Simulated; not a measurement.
# Al3As4: results and run times by method

Al3As4 has 7 atoms, and is taken here with a charge of −1 and with spin multiplicity 1. A run at the PBE0-D4/def2-TZVP level (303 basis functions) took 26 s, on 4 threads of an Arm Neoverse V1.

Neighbour distances: As–As 2.53 Å, Al–As 2.42 to 2.89 Å, Al–Al 2.69 to 2.80 Å. Single points, computed with an electronic-structure code. Settings: def2-TZVP (303 functions); no search from other starts. Each run used 4 threads of an Arm Neoverse V1.

| Method | Energy (hartree) | HOMO–LUMO gap (eV) | Wall time | Notes |
| --- | --- | --- | --- | --- |
| PBE-D4 | −9669.37698 | 0.67 | 9.5 s | started from an earlier run |
| PBE0-D4 | −9669.68024 | 1.72 | 26 s |  |
| ωB97X-V | −9670.08059 | 4.66 | 53 s | started from an earlier run |

No ratio to PBE-D4 is drawn for PBE0-D4 or ωB97X-V, because of different settings or a start from an earlier run.

The starting geometry is the same as above. Geometry optimisation, run with an electronic-structure code. Settings: def2-SVP (182 functions); no search from other starts. r²SCAN-D4 took 39 s on 4 threads of an Arm Neoverse V1. Result: energy −9669.64861 hartree, HOMO–LUMO gap 0.84 eV.

The PBE0-D4/def2-TZVP run was launched with `dft run in.yaml --threads 4 --pin off --events-out ev --progress --plain --max-ram 6963MiB`.

Times are wall-clock times, each measured once on a shared host, where other jobs can slow it. The times of the program are those of a development build of December 2026. Results belong to these settings; their convergence is not shown here.
